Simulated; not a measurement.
# What PBE and CCSD(T) cost for BSiH4SOF

BSiH4SOF (SMILES O[SiH2]SBF) has 9 atoms, and is taken here as neutral and with spin multiplicity 1. A run at the CCSD(T)/def2-TZVPP level (233 basis functions) took 30 s, on 4 threads of an Intel Xeon 6975P-C (Granite Rapids). Every run below took under a minute.

Neighbour distances include: Si–S 2.15 Å, Si–O 1.64 Å, B–S 1.80 Å, B–F 1.32 Å. Single points, computed with an electronic-structure code. Each run used 4 threads of an Intel Xeon 6975P-C (Granite Rapids).

| Method | Basis | Energy (hartree) | Correlation energy (hartree) | HOMO–LUMO gap (eV) | Dipole (D) | Wall time | Notes |
| --- | --- | --- | --- | --- | --- | --- | --- |
| PBE-D4 | def2-TZVPP (233 functions) | −889.73554 | – | 5.25 | 1.65 | 1.4 s | also forces |
| r²SCAN-D4 | def2-TZVPP (233 functions) | −890.12648 | – | 5.85 | 1.68 | 2.2 s | also forces |
| PBE0-D4 | def2-TZVPP (233 functions) | −889.80357 | – | 7.41 | – | 1.6 s |  |
| ωB97M-V | def2-TZVPP (233 functions) | −890.16931 | – | 11.54 | 1.68 | 5.5 s | also forces |
| ωB97X-V | def2-TZVPP (233 functions) | −890.10033 | – | 11.91 | – | 3.8 s |  |
| B2PLYP | def2-TZVPP (233 functions) | −889.89999 | – | – | – | 2.8 s | 13 frozen orbitals |
| MP2 | def2-QZVPP (431 functions) | −889.04219 | −0.95867 | – | – | 11 s | 13 frozen orbitals |
| CCSD(T) | def2-TZVPP (233 functions) | −889.00853 | −0.95470 | – | – | 30 s | 13 frozen orbitals |

With matching settings and hardware, r²SCAN-D4/def2-TZVPP took about 1.6 times as long as PBE-D4/def2-TZVPP, and ωB97M-V/def2-TZVPP about 3.9 times. No ratio to PBE-D4/def2-TZVPP is drawn for the other higher levels, since the runs differ in settings.

The CCSD(T)/def2-TZVPP run was launched with `dft run in.yaml --threads 4 --pin off --events-out ev --progress --plain --max-ram 10444MiB`.

Each time is the wall time of a single run on a shared host, where other jobs can slow it. The times of the program are those of a development build of December 2026. Unless noted, its times include a search for a lower state from other starts. The results hold for the settings shown, and need not be converged.
